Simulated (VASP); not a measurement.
# What PBEsol and HSE06 cost for Cd2Zn2Se4

The system is an interface cell of composition Cd2Zn2Se4. A run at the HSE06 level (8 atoms, 4×4×1 k mesh) finished in 29 min in VASP, with 4 MPI ranks on an Intel Xeon Platinum 8375C (Ice Lake).

Cell: 8 atoms, edges of 4.299, 4.299 and 11.135 Å, angles of 90°. Single points with forces and stress, run with VASP 6.6.1. Settings: no spin polarisation.

| Method | Basis | k mesh | Gap (eV) | Largest force (eV/Å) | Wall time | Hardware | Notes |
| --- | --- | --- | --- | --- | --- | --- | --- |
| PBEsol | PAW (Cd, Se, Zn), 400 eV | 6×6×2 | 0.59 | 0.019 | 1.9 min | 1 MPI rank, Intel Xeon |  |
| r²SCAN | PAW (Cd, Se, Zn), 440 eV | 4×4×1 | 1.22 | 0.076 | 2.6 min | 1 MPI rank, Intel Xeon | also fields on a grid |
| HSE06 | PAW (Cd, Se, Zn), 400 eV | 4×4×1 | 1.72 | 0.009 | 29 min | 4 MPI ranks, Intel Xeon Platinum 8375C (Ice Lake) | also fields on a grid |

No ratio to PBEsol is drawn for r²SCAN or HSE06, since the runs differ in hardware or settings. The times of r²SCAN and HSE06 include a first step with PBE, which took 47 s and 31 s.

Each step of the HSE06 run was launched with `mpirun -np 4 vasp_std > vasp.out`.

Times are wall-clock times, each measured once on a shared host, where other jobs can slow it. Gaps lie between the cell's highest filled and lowest empty level on the k mesh. Results belong to these settings; their convergence is not shown here.
